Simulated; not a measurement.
# What PBE and PBE0 cost for C42H42Si2

C42H42Si2 (SMILES C[Si](C)(C)C#CC=Cc1ccc(C=Cc2ccc(C=Cc3ccc(C=Cc4ccc(C#C[Si](C)(C)C)cc4)cc3)cc2)cc1) has 86 atoms, and is taken here as neutral and with spin multiplicity 3, which need not be its ground state. A run at the PBE0-D4/def2-SVP level (834 basis functions) took 45 s, on one NVIDIA H100 GPU and 4 threads of an AMD EPYC 7R13 (Zen 3). Every run below took under a minute.

Neighbour distances: Si–C 1.85 to 1.89 Å, C–C 1.24 to 1.46 Å, C–H 1.10 to 1.11 Å. Single points, run with an electronic-structure code. Settings: def2-SVP (834 functions); unrestricted; no search from other starts; density fitting. Each run used one NVIDIA H100 GPU and 4 threads of an AMD EPYC 7R13 (Zen 3).

| Method | Energy (hartree) | Wall time | Notes |
| --- | --- | --- | --- |
| PBE-D4 | −2200.99553 | 15 s | started from an earlier run |
| PBE0-D4 | −2201.20494 | 45 s |  |

No cost ratio is given, since the runs differ in settings.

The PBE0-D4 run was launched with `dft run in.yaml --threads 4 --pin off --events-out ev --progress --plain --max-ram 66560MiB --backend cuda --devices 0, --max-vram 37GiB`.

Each time is the wall time of a single run on a shared host, where other jobs can slow it. Other jobs may have used the GPU too. The times of the program are those of a development build of December 2026. Results belong to these settings; their convergence is not shown here.
